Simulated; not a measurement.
# CH4AlIn at 2 levels of theory: results, times and hardware

CH4AlIn has 7 atoms, and is taken here as neutral and with spin multiplicity 1. A run at the r²SCAN-D4/def2-SVP level (78 basis functions) took 2.3 s, on 1 thread of an Arm Neoverse V2. Every run below took under ten seconds.

Neighbour distances: In–Al 2.78 Å, Al–C 2.01 Å, C–H 1.10 Å. No bond of normal length joins CH3AlIn and H, which come within 2.22 Å. Single points, run with an electronic-structure code. Hardware for each run: 1 thread of an Arm Neoverse V2.
- r²SCAN-D4 (def2-SVP, 78 functions; no search from other starts; core potential): 2.3 s; energy −472.94758 hartree
- HF (STO-3G, 45 functions): 0.54 s; energy −5961.48251 hartree

No cost ratio is given, since the runs differ in settings.

The r²SCAN-D4/def2-SVP run was launched with `dft run input.yaml --threads 1 --pin off --max-ram 2610MiB --events-out events.jsonl --progress --plain --runs-dir runs`.

Each time is the wall time of a single run on a host shared with other jobs, which makes it rough. The times of the program are those of a development build of December 2026. Unless noted, its times include a search for a lower state from other starts. The results hold for the settings shown, and need not be converged.
